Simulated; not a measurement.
# What PBE and r²SCAN cost for Hf5Ge3

The system is a crystal of composition Hf5Ge3. A run at the r²SCAN level (16 atoms, 6×6×6 k mesh) finished in 1.7 min, on 1 thread of an AMD EPYC 9R45 (Zen 5). Every run below took under five minutes.

Cell: 16 atoms, space group P6_3/mcm, edges of 7.995, 7.995 and 5.567 Å, angles of 90°, 90° and 120°, 19.26 Å³ per atom. Single points with forces and stress, run with an electronic-structure code. Settings: a 6×6×6 k mesh; no spin polarisation. Each one ran with 1 thread of an AMD EPYC 9R45 (Zen 5).

| Method | Basis | Gap (eV) | Pressure (GPa) | Largest force (eV/Å) | Wall time | Notes |
| --- | --- | --- | --- | --- | --- | --- |
| PBE | PAW, 420 eV | none | 0.0 | 0.001 | 3.9 min | also bands on a path, DOS, populations and fields on a grid |
| r²SCAN | PAW, 500 eV | none | −2.3 | 0.090 | 1.7 min |  |

No ratio is drawn from the two times, since the runs differ in settings.

The r²SCAN run was launched with `dft run input.yaml --threads 1 --pin off --max-ram 2560MiB --backend cpu --events-out ev --progress --plain --runs-dir out`.

Each time is the wall time of a single run on a host shared with other jobs, which makes it rough. The program was a development build of December 2026, and later builds may differ in speed. Results belong to these settings; their convergence is not shown here.
